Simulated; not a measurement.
# How long does r²SCAN take for EuPtAs?

The system is a crystal of composition EuPtAs. A relaxation of cell and atoms at the r²SCAN level (6 atoms, 10×10×10 k mesh) needed 4.8 min, on 8 threads of an Arm Neoverse V2. Every run below took under ten minutes.

Starting cell: 6 atoms, space group I4_1md, edges of 8.077 Å, angles of 149.5°, 149.5° and 43.6°, 22.53 Å³ per atom. Relaxations of cell and atoms, run with an electronic-structure code. Further output: populations. Settings: a 10×10×10 k mesh; spin-polarised. Each run used 8 threads of an Arm Neoverse V2.

| Method | Basis | Relaxed volume (Å³/atom) | Gap (eV) | Net moment (μB) | Wall time | Notes |
| --- | --- | --- | --- | --- | --- | --- |
| PBE | PAW, 420 eV | 22.52 | none | 13.46 | 3.1 min |  |
| PBEsol | PAW, 420 eV | 21.43 | none | 13.44 | 4.3 min | also fields on a grid |
| r²SCAN | PAW, 500 eV | 22.20 | none | 13.54 | 4.8 min |  |

No ratio to PBE is drawn for r²SCAN, since the runs differ in settings.

The r²SCAN run was launched with `dft run input.yaml --threads 8 --pin off --max-ram 14336MiB --backend cpu --events-out ev --progress --plain --runs-dir out`.

Each time is the wall time of a single run on a host shared with other jobs, which makes it rough. The times of the program are those of a development build of December 2026. Some runs may not have reached the lowest state. Results belong to these settings; their convergence is not shown here.
